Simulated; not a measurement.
# How long does r²SCAN take for LuAgGa?

The system is a crystal of composition LuAgGa. A relaxation of cell and atoms at the r²SCAN level (6 atoms, 8×8×6 k mesh) took 72 s, on 8 threads of an Intel Xeon 6975P-C (Granite Rapids). Every run below took under five minutes.

Starting cell: 6 atoms, space group C2/m, edges of 5.706, 5.706 and 7.032 Å, angles of 127.7°, 127.7° and 46.9°, 20.77 Å³ per atom. Relaxations of cell and atoms, computed with an electronic-structure code. Settings: an 8×8×6 k mesh; no spin polarisation.
- PBE (plane waves to 420 eV with PAW; also fields on a grid): 47 s on 8 threads of an Arm Neoverse V2; relaxed volume 20.46 Å³/atom, no gap
- PBEsol (plane waves to 420 eV with PAW; also fields on a grid): 75 s on 8 threads of an Arm Neoverse V2; relaxed volume 19.43 Å³/atom, no gap
- r²SCAN (plane waves to 500 eV with PAW): 72 s on 8 threads of an Intel Xeon 6975P-C (Granite Rapids); relaxed volume 19.91 Å³/atom, no gap

No ratio to PBE is drawn for r²SCAN, since the runs differ in hardware and settings.

The r²SCAN run was launched with `dft run input.yaml --threads 8 --pin off --max-ram 14336MiB --backend cpu --events-out ev --progress --plain --runs-dir out`.

Times are wall-clock times, each measured once on a shared host, where other jobs can slow it. The program was a development build of December 2026, and later builds may differ in speed. Results belong to these settings; their convergence is not shown here.
